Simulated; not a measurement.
# C2H5AlClF: results and run times by method

C2H5AlClF has 10 atoms, and is taken here as neutral and with spin multiplicity 3, which need not be its ground state. A run at the r²SCAN50-D3(BJ)/6-31G* level (88 basis functions) finished in 16 s, on 4 threads of an Arm Neoverse V1. Every run below took under a minute.

Neighbour distances include: Al–Cl 2.33 Å, C–Cl 2.09 Å, Al–C 2.00 Å, C–F 1.33 Å. Single points with forces, run with an electronic-structure code. Settings: unrestricted. Each one ran with 4 threads of an Arm Neoverse V1.
- RPBE-D3(BJ)-ATM (STO-3G, 38 functions): 2.3 s; energy −871.21633 hartree, dipole 2.41 D
- r²SCAN50-D3(BJ) (6-31G*, 88 functions): 16 s; energy −881.30498 hartree, dipole 2.34 D

No ratio is drawn from the two times, since the runs differ in settings.

The r²SCAN50-D3(BJ)/6-31G* run was launched with `dft run in.yaml --threads 4 --pin off --events-out ev --progress --plain --max-ram 10444MiB`.

Each time is the wall time of a single run on a shared host, where other jobs can slow it. The times of the program are those of a development build of December 2026. Unless noted, its times include a search for a lower state from other starts. Results belong to these settings; their convergence is not shown here.
